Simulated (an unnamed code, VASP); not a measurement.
# The cost of calculations on Mg2CdS3

The system is a crystal of composition Mg2CdS3. A relaxation of cell and atoms at the r²SCAN+rVV10 level (6 atoms, 6×6×2 k mesh) took 53 min in VASP, with 1 MPI rank on an AMD EPYC (Zen 5).

Starting cell: 6 atoms, space group P-4m2, edges of 3.595, 3.595 and 9.810 Å, angles of 90°, 21.13 Å³ per atom. Relaxation of cell and atoms, computed with VASP 6.6.1. Settings: plane waves to 660 eV with PAW (Cd, Mg, S); a 6×6×2 k mesh; no spin polarisation. r²SCAN+rVV10 took 53 min with 1 MPI rank on an AMD EPYC (Zen 5). Result: relaxed volume 21.12 Å³/atom, no gap.

The time of r²SCAN+rVV10 includes a first relaxation with PBE, which took 16 min.

Starting cell: 6 atoms, space group P-4m2, edges of 3.800, 3.800 and 8.293 Å, angles of 90°, 19.96 Å³ per atom. Relaxation of cell and atoms, computed with the unnamed code. Settings: plane waves to 420 eV with PAW; a 3×3×2 k mesh; no spin polarisation; PBE. Result: relaxed volume 24.28 Å³/atom, gap 0.84 eV.

Each step of the r²SCAN+rVV10 run was launched with `mpirun -np 1 vasp_std > vasp.out`.

Times are wall-clock times, each measured once on a shared host, where other jobs can slow it. The unnamed code was a development build of December 2026. Gaps are read on the k mesh, which can miss the band edges. The results hold for the settings shown, and need not be converged.
